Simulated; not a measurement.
# GeN2H3F at 2 levels of theory: results, times and hardware

GeN2H3F (SMILES N[NH+]=[Ge-][F]) has 7 atoms, and is taken here as neutral and with spin multiplicity 3, which need not be its ground state. A run at the PBE0/def2-TZVPD level (195 basis functions) took 23 s, on 2 threads of an Intel Xeon at 2.5 GHz (Skylake/Cascade Lake).

Neighbour distances: Ge–F 1.79 Å, Ge–N 1.83 Å, N–N 1.41 Å, N–H 1.02 to 1.03 Å. Single point, computed with an electronic-structure code. Settings: def2-TZVPD (195 functions); unrestricted. PBE0 took 23 s on 2 threads of an Intel Xeon at 2.5 GHz (Skylake/Cascade Lake). Result: energy −2287.66650 hartree.

Another geometry was used too. Neighbour distances: Ge–F 1.84 Å, Ge–N 1.81 Å, N–N 1.43 Å, N–H 1.01 to 1.02 Å. Single point, run with an electronic-structure code. Settings: def2-SVP (89 functions); unrestricted; no search from other starts. r²SCAN-D4 took 5.1 s on 2 threads of an Intel Xeon at 2.5 GHz (Skylake/Cascade Lake). Result: energy −2287.51722 hartree.

The PBE0/def2-TZVPD run was launched with `dft run input.yaml --threads 2 --pin off --max-ram 4350MiB --events-out events.jsonl --progress --plain --runs-dir runs`.

Times are wall-clock times, each measured once on a host shared with other jobs, which makes it rough. The times of the program are those of a development build of December 2026. Unless noted, its times include a search for a lower state from other starts. Results belong to these settings; their convergence is not shown here.
